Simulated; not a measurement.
# How long does CCSD(T) take for CH2BFOS?

CH2BFOS (SMILES OB1SC1F) has 7 atoms, and is taken here as neutral and with spin multiplicity 1. A run at the CCSD(T)/def2-TZVPP level (194 basis functions) took 92 s, on 2 threads of an Arm Neoverse V1.

Neighbour distances include: C–S 1.86 Å, B–S 1.75 Å, C–F 1.37 Å, B–O 1.34 Å. Single points, computed with an electronic-structure code. Each run used 2 threads of an Arm Neoverse V1.

| Method | Basis | Energy (hartree) | Correlation energy (hartree) | HOMO–LUMO gap (eV) | Dipole (D) | Wall time | Notes |
| --- | --- | --- | --- | --- | --- | --- | --- |
| BLYP-D4 | def2-TZVPP (194 functions) | −637.54105 | – | 5.04 | – | 2.5 s |  |
| revPBE-D4 | def2-TZVPP (194 functions) | −637.44493 | – | 5.04 | – | 2.3 s |  |
| B97M-V | def2-TZVPP (194 functions) | −637.42784 | – | 5.71 | – | 10 s |  |
| r²SCAN-D4 | def2-TZVPP (194 functions) | −637.43339 | – | 5.54 | 2.44 | 6.0 s | also forces |
| HSE06-D4 | def2-TZVPP (194 functions) | −637.16676 | – | 6.52 | – | 3.5 s |  |
| PBE0-D4 | def2-TZVPP (194 functions) | −637.18525 | – | 7.31 | – | 3.6 s |  |
| r²SCANh-D4 | def2-TZVPP (194 functions) | −637.41778 | – | 6.39 | – | 6.5 s |  |
| PBE-QIDH | def2-TZVPP (194 functions) | −637.05876 | – | – | – | 7.0 s | 9 frozen orbitals |
| MP2 | def2-QZVPP (358 functions) | −636.70491 | −0.98851 | – | – | 18 s | 9 frozen orbitals |
| RPA@PBE | def2-TZVPP (194 functions) | −637.05828 | −1.42259 | – | – | 6.0 s | 9 frozen orbitals |
| CCSD(T) | def2-TZVPP (194 functions) | −636.66829 | −0.97346 | – | – | 92 s | 9 frozen orbitals |

With matching settings and hardware, PBE-QIDH/def2-TZVPP took about 2.8 times as long as BLYP-D4/def2-TZVPP, RPA@PBE/def2-TZVPP about 2.4 times and CCSD(T)/def2-TZVPP about 37 times. No ratio to BLYP-D4/def2-TZVPP is drawn for r²SCAN-D4/def2-TZVPP or MP2/def2-QZVPP, since the runs differ in settings.

The CCSD(T)/def2-TZVPP run was launched with `dft run in.yaml --threads 2 --pin off --events-out ev --progress --plain --max-ram 4352MiB`.

Times are wall-clock times, each measured once on a shared host, where other jobs can slow it. The times of the program are those of a development build of December 2026. Unless noted, its times include a search for a lower state from other starts. The results hold for the settings shown, and need not be converged.
